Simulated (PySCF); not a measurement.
# Timings for C4H4FNO: LDA and PBE0

C4H4FNO (SMILES FCc1cnoc1) has 11 atoms, and is taken here as neutral and with spin multiplicity 1. A TDDFT calculation at the PBE0/def2-SVPD level (178 basis functions) needed 40 s in PySCF, on 1 thread of an Intel Xeon at 2.7 GHz. Every run below took under a minute.

Neighbour distances include: C–F 1.38 Å, N–O 1.35 Å, C–O 1.33 Å, C–N 1.30 Å. TDDFT calculations with polarisability, computed with PySCF 2.14.0 (with in-house routines). Settings: def2-SVPD (178 functions); density fitting.

| Method | Lowest singlet excitation (eV) | HOMO–LUMO gap (eV) | Wall time | Hardware | Notes |
| --- | --- | --- | --- | --- | --- |
| LDA | 5.50 | 5.14 | 24 s | 1 thread, Arm Neoverse N1 | 3 singlets and 2 triplets |
| PBE0 | 6.26 | 7.24 | 40 s | 1 thread, Intel Xeon at 2.7 GHz | 6 singlets and 2 triplets |

No cost ratio is given, since the runs differ in hardware and settings.

Times are wall-clock times, each measured once on a host shared with other jobs, which makes it rough. The results hold for the settings shown, and need not be converged.
